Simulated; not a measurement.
# ZnInSiH4: results and run times by method

ZnInSiH4 has 7 atoms, and is taken here with a charge of +1 and with spin multiplicity 1. A run at the r²SCAN-D4/def2-SVP level (95 basis functions) took 1.1 s, on 2 threads of an Intel Xeon 6975P-C (Granite Rapids). Every run below took under ten seconds.

Neighbour distances: Zn–In 3.29 Å, Zn–Si 2.51 Å, Zn–H 1.60 Å, Si–H 1.48 Å. Single points, computed with an electronic-structure code. Hardware for each run: 2 threads of an Intel Xeon 6975P-C (Granite Rapids).
- r²SCAN-D4 (def2-SVP, 95 functions; no search from other starts; core potential): 1.1 s; energy −2260.79733 hartree, HOMO–LUMO gap 2.25 eV
- HF (STO-3G, 58 functions): 5.4 s; energy −7727.78326 hartree

No ratio is drawn from the two times, since the runs differ in settings.

The r²SCAN-D4/def2-SVP run was launched with `dft run input.yaml --threads 2 --pin off --max-ram 4350MiB --events-out events.jsonl --progress --plain --runs-dir runs`.

Times are wall-clock times, each measured once on a host shared with other jobs, which makes it rough. The program was a development build of December 2026, and later builds may differ in speed. Unless noted, its times include a search for a lower state from other starts. Results belong to these settings; their convergence is not shown here.
